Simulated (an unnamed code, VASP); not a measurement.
TiPdAs2: PBEsol and r²SCAN

The system is a crystal of composition TiPdAs2. A relaxation of cell and atoms at the r²SCAN+rVV10 level (8 atoms, 6×4×6 k mesh) took 2.3 min in the unnamed code, on 4 threads of an Arm Neoverse V1.

Starting cell: 8 atoms, space group Immm, edges of 4.506, 6.308 and 4.405 Å, angles of 90°, 15.65 Å³ per atom. Relaxation of cell and atoms, computed with the unnamed code. Further output: fields on a grid. Settings: plane waves to 500 eV with PAW; a 6×4×6 k mesh; no spin polarisation. r²SCAN+rVV10 took 2.3 min on 4 threads of an Arm Neoverse V1. Result: relaxed volume 15.94 Å³/atom, no gap.

The cell is the same as at the start above. Single point with forces and stress, computed with VASP 6.6.1. Settings: plane waves to 500 eV with PAW (As, Pd, Ti_sv); a 6×4×4 k mesh; no spin polarisation; PBEsol. Result: no gap, pressure 0.3 GPa, largest force 0.006 eV/Å.

The r²SCAN+rVV10 run was launched with:
    dft run input.yaml --threads 4 --pin off --max-ram 4608MiB --backend cpu --events-out ev --progress --plain --runs-dir out

Each time is the wall time of a single run on a host shared with other jobs, which makes it rough. The unnamed code was a development build of December 2026, and later builds may differ in speed. The results hold for the settings shown, and need not be converged.
